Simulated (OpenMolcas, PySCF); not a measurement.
# C4H4O2 at 9 levels of theory: results, times and hardware

C4H4O2 (SMILES C=C1CC(=O)O1) has 10 atoms, and is taken here as neutral and with spin multiplicity 3, which need not be its ground state.

Neighbour distances: C–O 1.18 to 1.40 Å, C–C 1.31 to 1.52 Å, C–H 1.08 to 1.09 Å. Single points, run with OpenMolcas 26.06. Settings: 6-31G* (92 functions); unrestricted. Each one ran with 1 thread of an Arm Neoverse N1.

| Method | Energy (hartree) | Dipole (D) | Wall time |
| --- | --- | --- | --- |
| BLYP | −304.97200 | 3.06 | 2.9 min |
| PBE | −304.71590 | 3.13 | 2.6 min |
| TPSS | −305.11790 | 3.18 | 4.1 min |
| r²SCAN | −304.90859 | 3.42 | 4.1 min |
| HF | −303.34852 | 4.29 | 18 s |
| B3LYP | −305.06322 | 3.28 | 2.4 min |
| M06-2X | −304.93111 | 3.50 | 3.6 min |
| PBE0 | −304.73093 | 3.41 | 2.4 min |

On like hardware and at like settings, r²SCAN took about 1.6 times as long as PBE, and PBE0 about 0.89 times. A ratio under one can come from fewer iterations or a quieter host.

Another geometry was used too. Neighbour distances: C–O 1.18 to 1.40 Å, C–C 1.31 to 1.52 Å, C–H 1.07 to 1.09 Å. Single points, computed with PySCF 2.14.0. Settings: 6-31G* (92 functions); unrestricted. Each run used 1 thread of an Arm Neoverse V2.

| Method | Energy (hartree) | Dipole (D) | Notes |
| --- | --- | --- | --- |
| r²SCAN | −304.90677 | 3.49 |  |
| PBE0 | −304.72921 | 3.48 |  |
| B2PLYP | −304.70905 | – | 6 frozen orbitals |

The B2PLYP run was launched with `OMP_NUM_THREADS=1 python run.py`.

Times are wall-clock times, each measured once on a host shared with other jobs, which makes it rough. Results belong to these settings; their convergence is not shown here.
